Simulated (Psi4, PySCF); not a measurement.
# What SVWN5 and B2PLYP cost for InHBr

InHBr (SMILES [Br][InH]) has 3 atoms, and is taken here as neutral and with spin multiplicity 2. A run at the B2PLYP/def2-SVPD level (81 basis functions) finished in 11 s in Psi4, on 1 thread of an AMD EPYC 7R43 (Zen 3).

Neighbour distances: In–Br 2.51 Å, In–H 1.77 Å. Single points, computed with Psi4 1.11. Settings: unrestricted.

| Method | Basis | Energy (hartree) | Correlation energy (hartree) | Dipole (D) | Wall time | Hardware | Notes |
| --- | --- | --- | --- | --- | --- | --- | --- |
| SVWN5 | def2-SVP (63 functions) | −2760.71774 | – | 2.21 | 6.9 s | 1 thread, Intel Xeon Platinum 8488C (Sapphire Rapids) | core potential |
| r²SCAN | def2-SVP (63 functions) | −2764.65640 | – | 2.56 | 13 s | 1 thread, AMD EPYC 9R45 (Zen 5) | core potential; also forces |
| HF | STO-3G (46 functions) | −8228.15000 | – | 3.47 | 3.3 s | 1 thread, Intel Xeon 6975P-C (Granite Rapids) |  |
| PBE0 | def2-TZVP (104 functions) | −2764.61441 | – | 2.73 | 20 s | 1 thread, Intel Xeon 6975P-C (Granite Rapids) | core potential; also forces |
| ωB97M-V | def2-SVPD (81 functions) | −2764.39656 | – | 2.87 | 44 s | 1 thread, AMD EPYC 7R43 (Zen 3) | core potential |
| B2PLYP | def2-SVPD (81 functions) | −2763.92431 | – | – | 11 s | 1 thread, AMD EPYC 7R43 (Zen 3) | 13 frozen orbitals; core potential; density fitting for correlation |
| CCSD | def2-SVP (63 functions) | −2762.23593 | −0.31179 | – | 22 s | 1 thread, Intel Xeon Platinum 8488C (Sapphire Rapids) | 13 frozen orbitals; density fitting; core potential |

No ratio to SVWN5/def2-SVP is drawn for the higher levels, since the runs differ in hardware or settings.

The geometry is the same as above. Single points, computed with PySCF 2.14.0. Settings: unrestricted. Each one ran with 1 thread of an Intel Xeon Platinum 8488C (Sapphire Rapids).

| Method | Basis | Energy (hartree) | Correlation energy (hartree) | Dipole (D) | Notes |
| --- | --- | --- | --- | --- | --- |
| BP86 | cc-pVTZ-PP (92 functions) | −607.89832 | – | 2.39 | density fitting with def2-universal-jkfit; core potential; also forces |
| SCAN0 | def2-QZVP (187 functions) | −2765.13075 | – | 2.84 | core potential; also forces |
| CCSD(T) | ANO-RCC-MB (46 functions) | −8483.25922 | −0.03683 | – | 27 frozen orbitals; sfX2C |
| CCSDT | STO-3G (46 functions) | −8228.18427 | −0.03427 | – | 27 frozen orbitals |

No ratio to BP86/cc-pVTZ-PP is drawn for SCAN0/def2-QZVP, CCSD(T)/ANO-RCC-MB or CCSDT/STO-3G, since the runs differ in settings.

The B2PLYP/def2-SVPD run was launched with `psi4 job.inp job.out -n 1`.

Each time is the wall time of a single run on a host shared with other jobs, which makes it rough. The results hold for the settings shown, and need not be converged.
